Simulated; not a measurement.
# Timings for KInTe2: PBE, G₀W₀@PBE and more

The system is a crystal of composition KInTe2. A run at the G₀W₀@PBE level (4 atoms, 4×4×4 k mesh) finished in 27 min, on 2 threads of an Arm Neoverse V2.

Cell: 4 atoms, space group R-3m, edges of 8.604 Å, angles of 29.5°, 34.22 Å³ per atom. Single points, run with an electronic-structure code. Settings: plane waves to 420 eV with PAW; no spin polarisation.

| Method | k mesh | Gap (eV) | Pressure (GPa) | Largest force (eV/Å) | Wall time | Hardware | Notes |
| --- | --- | --- | --- | --- | --- | --- | --- |
| PBE | 6×6×6 | 0.42 | 0.9 | 0.079 | 3.2 s | 4 threads, Arm Neoverse V1 | also forces, stress and fields on a grid |
| HSE06 | 4×4×4 | 1.06 | −0.2 | 0.155 | 40 s | 4 threads, Arm Neoverse V1 | also forces and stress |
| G₀W₀@PBE | 4×4×4 | 1.01 | – | – | 27 min | 2 threads, Arm Neoverse V2 | 514 empty bands; screening to 140 eV; contour deformation |

No ratio to PBE is drawn for HSE06 or G₀W₀@PBE, since the runs differ in hardware or settings. The 1.01 eV of G₀W₀@PBE is a quasiparticle gap; its starting point has 0.48 eV.

The G₀W₀@PBE run was launched with `dft run input.yaml --threads 2 --pin off --max-ram 3686MiB --backend cpu --events-out ev --progress --plain --runs-dir out`.

Each time is the wall time of a single run on a shared host, where other jobs can slow it. The program was a development build of December 2026, and later builds may differ in speed. Gaps are read on the k mesh, which can miss the band edges. The results hold for the settings shown, and need not be converged.
